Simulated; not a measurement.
How long does CCSD(T) take for CH6OSi2?

CH6OSi2 has 10 atoms, and is taken here as neutral and with spin multiplicity 1. A run at the CCSD(T)/def2-TZVPP level (230 basis functions) finished in 89 s, on 2 threads of an Arm Neoverse V2.

Neighbour distances include: Si–Si 2.51 Å, Si–O 1.64 Å, Si–C 1.80 to 1.97 Å, Si–H 1.48 to 1.76 Å. Single points, run with an electronic-structure code. Each one ran with 2 threads of an Arm Neoverse V2.

Method     Basis                       Energy (hartree)  Correlation energy (hartree)  HOMO–LUMO gap (eV)  Dipole (D)  Wall time  Notes
LDA        def2-TZVPP (230 functions)  −692.74064        –                             3.32                –           1.5 s
revPBE-D4  def2-TZVPP (230 functions)  −695.85594        –                             3.44                –           2.5 s
B97M-V     def2-TZVPP (230 functions)  −695.82488        –                             3.83                –           12 s
r²SCAN-D4  def2-TZVPP (230 functions)  −695.87633        –                             3.77                2.40        6.0 s      also forces
HSE06-D4   def2-TZVPP (230 functions)  −695.60230        –                             4.45                –           3.7 s
LC-ωPBE    def2-TZVPP (230 functions)  −695.73296        –                             9.80                –           3.3 s
PBE0-D4    def2-TZVPP (230 functions)  −695.62187        –                             5.21                –           3.5 s
B2PLYP     def2-TZVPP (230 functions)  −695.65738        –                             –                   –           6.5 s      12 frozen orbitals
MP2        def2-QZVPP (434 functions)  −694.87791        −0.70746                      –                   –           24 s       12 frozen orbitals
RPA@PBE    def2-TZVPP (230 functions)  −695.21613        −1.12404                      –                   –           6.0 s      12 frozen orbitals
CCSD(T)    def2-TZVPP (230 functions)  −694.87760        −0.73061                      –                   –           89 s       12 frozen orbitals

At the same numerical settings on the same kind of machine, B2PLYP/def2-TZVPP took about 4.3 times as long as LDA/def2-TZVPP, RPA@PBE/def2-TZVPP about 4.0 times and CCSD(T)/def2-TZVPP about 59 times. No ratio to LDA/def2-TZVPP is drawn for r²SCAN-D4/def2-TZVPP or MP2/def2-QZVPP, since the runs differ in settings.

The CCSD(T)/def2-TZVPP run was launched with:
    dft run in.yaml --threads 2 --pin off --events-out ev --progress --plain --max-ram 4352MiB

Times are wall-clock times, each measured once on a host shared with other jobs, which makes it rough. The program was a development build of December 2026, and later builds may differ in speed. Unless noted, its times include a search for a lower state from other starts. Results belong to these settings; their convergence is not shown here.
